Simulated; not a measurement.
# What PBE and MP2 cost for Nb3Te6

Nb3Te6 has 9 atoms, and is taken here with a charge of +1 and with spin multiplicity 1. A run at the MP2/def2-SVP level (249 basis functions) took 4.0 min, on 4 threads of an Intel Xeon at 2.5 GHz, building on an earlier run.

Neighbour distances: Nb–Te 2.50 to 2.93 Å, Nb–Nb 2.57 to 3.09 Å. Single points, computed with an electronic-structure code. Settings: no search from other starts. Each one ran with 4 threads of an Intel Xeon at 2.5 GHz.
- PBE-D4 (def2-TZVP, 420 functions; core potential; started from an earlier run): 35 s; energy −1779.38093 hartree, HOMO–LUMO gap 0.54 eV
- r²SCAN-D4 (def2-TZVP, 420 functions; core potential; started from an earlier run): 69 s; energy −1780.01985 hartree, HOMO–LUMO gap 0.65 eV
- HF (STO-3G, 243 functions): 97 s; energy −50431.25566 hartree, HOMO–LUMO gap 6.21 eV
- B3LYP-D4 (def2-TZVP, 420 functions; core potential; started from an earlier run): 94 s; energy −1779.86484 hartree, HOMO–LUMO gap 1.46 eV
- PBE0-D4 (def2-TZVP, 420 functions; core potential; started from an earlier run): 98 s; energy −1779.32383 hartree, HOMO–LUMO gap 1.75 eV
- MP2 (def2-SVP, 249 functions; 24 frozen orbitals; core potential; started from an earlier run): 4.0 min; energy −1772.97885 hartree, correlation energy −1.94892 hartree

No ratio to PBE-D4/def2-TZVP is drawn for the higher levels, because of different settings or a start from an earlier run.

The MP2/def2-SVP run was launched with `dft run in.yaml --threads 4 --pin off --events-out ev --progress --plain --max-ram 6963MiB`.

Times are wall-clock times, each measured once on a host shared with other jobs, which makes it rough. The program was a development build of December 2026, and later builds may differ in speed. Results belong to these settings; their convergence is not shown here.
